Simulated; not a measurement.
# CH4FGeSn at 2 levels of theory: results, times and hardware

CH4FGeSn has 8 atoms, and is taken here with a charge of +1 and with spin multiplicity 1. A run at the r²SCAN-D4/def2-SVP level (106 basis functions) needed 1.6 s, on 2 threads of an Intel Xeon 6975P-C (Granite Rapids). Every run below took under ten seconds.

Neighbour distances: Ge–F 2.11 Å, Ge–C 2.00 Å, Sn–H 2.04 Å, C–H 1.09 to 1.10 Å. No bond of normal length joins CH3FGe and SnH, which come within 2.46 Å. Single points, computed with an electronic-structure code. Each run used 2 threads of an Intel Xeon 6975P-C (Granite Rapids).
- r²SCAN-D4 (def2-SVP, 106 functions; no search from other starts; core potential): 1.6 s; energy −2430.98837 hartree, HOMO–LUMO gap 1.62 eV
- HF (STO-3G, 59 functions): 0.42 s; energy −8152.49219 hartree

No cost ratio is given, since the runs differ in settings.

The r²SCAN-D4/def2-SVP run was launched with `dft run input.yaml --threads 2 --pin off --max-ram 4350MiB --events-out events.jsonl --progress --plain --runs-dir runs`.

Each time is the wall time of a single run on a host shared with other jobs, which makes it rough. The times of the program are those of a development build of December 2026. Unless noted, its times include a search for a lower state from other starts. Results belong to these settings; their convergence is not shown here.
